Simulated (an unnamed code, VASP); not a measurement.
# How long does r²SCAN take for BeSnS2?

The system is a crystal of composition BeSnS2. A relaxation of cell and atoms at the r²SCAN+rVV10 level (8 atoms, 6×6×6 k mesh) finished in 50 min in VASP, with 1 MPI rank on an Intel Xeon.

Starting cell: 8 atoms, space group P4/mmm, edges of 5.582 Å, angles of 109.7°, 109.7° and 109°, 16.73 Å³ per atom. Relaxation of cell and atoms, run with VASP 6.6.1. Settings: plane waves to 660 eV with PAW (Be, S, Sn_d); a 6×6×6 k mesh; no spin polarisation. r²SCAN+rVV10 took 50 min with 1 MPI rank on an Intel Xeon. Result: relaxed volume 17.54 Å³/atom, no gap.

The time of r²SCAN+rVV10 includes a first relaxation with PBE, which took 7.5 min.

Starting cell: 8 atoms, space group I4/mcm, edges of 6.304 Å, angles of 104.8°, 104.8° and 119.2°, 23.58 Å³ per atom. Relaxation of cell and atoms, computed with the unnamed code. Settings: plane waves to 420 eV with PAW; a 4×4×4 k mesh; no spin polarisation; PBEsol. Result: relaxed volume 16.73 Å³/atom, no gap.

Each step of the r²SCAN+rVV10 run was launched with `mpirun -np 1 vasp_std > vasp.out`.

Times are wall-clock times, each measured once on a shared host, where other jobs can slow it. The unnamed code was a development build of December 2026. The results hold for the settings shown, and need not be converged.
